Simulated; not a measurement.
# Hf2Te3: results and run times by method

Hf2Te3 has 5 atoms, and is taken here as neutral and with spin multiplicity 5, which need not be its ground state. A run at the MP2/def2-TZVP level (230 basis functions) took 33 s, on 4 threads of an Arm Neoverse V1, building on an earlier run. Every run below took under a minute.

Neighbour distances: Hf–Hf 2.52 Å, Hf–Te 2.82 Å. Single points, computed with an electronic-structure code. Settings: def2-TZVP (230 functions); unrestricted; no search from other starts; core potential; started from an earlier run. Hardware for each run: 4 threads of an Arm Neoverse V1.

| Method | Energy (hartree) | Correlation energy (hartree) | Wall time | Notes |
| --- | --- | --- | --- | --- |
| PBE-D4 | −900.27775 | – | 8.5 s |  |
| r²SCAN-D4 | −900.59965 | – | 23 s |  |
| B3LYP-D4 | −900.52182 | – | 18 s |  |
| PBE0-D4 | −900.24978 | – | 18 s |  |
| PBE-QIDH | −899.56628 | – | 40 s | 12 frozen orbitals |
| MP2 | −897.99038 | −1.94291 | 33 s | 12 frozen orbitals |

No ratio to PBE-D4 is drawn for the higher levels, because of a start from an earlier run.

The MP2 run was launched with `dft run in.yaml --threads 4 --pin off --events-out ev --progress --plain --max-ram 4787MiB`.

Times are wall-clock times, each measured once on a shared host, where other jobs can slow it. The program was a development build of December 2026, and later builds may differ in speed. Results belong to these settings; their convergence is not shown here.
